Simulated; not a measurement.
Ti4Ge3 at 2 levels of theory: results, times and hardware

The system is a crystal of composition Ti4Ge3. A run at the r²SCAN level (14 atoms, 6×6×6 k mesh) needed 72 s, on 1 thread of an Intel Xeon at 2.7 GHz. Every run below took under five minutes.

Cell: 14 atoms, space group I-43d, edges of 6.693 Å, angles of 109.5°, 16.48 Å³ per atom. Single points with forces and stress, run with an electronic-structure code. Settings: no spin polarisation. Each one ran with 1 thread of an Intel Xeon at 2.7 GHz.

Method  Basis        k mesh  Gap (eV)  Pressure (GPa)  Largest force (eV/Å)  Wall time
PBE     PAW, 420 eV  4×4×4   none      0.1             0.011                 16 s
r²SCAN  PAW, 500 eV  6×6×6   none      −1.8            0.028                 72 s

No cost ratio is given, since the runs differ in settings.

The r²SCAN run was launched with:
    dft run input.yaml --threads 1 --pin off --max-ram 2560MiB --backend cpu --events-out ev --progress --plain --runs-dir out

Times are wall-clock times, each measured once on a shared host, where other jobs can slow it. The program was a development build of December 2026, and later builds may differ in speed. Results belong to these settings; their convergence is not shown here.
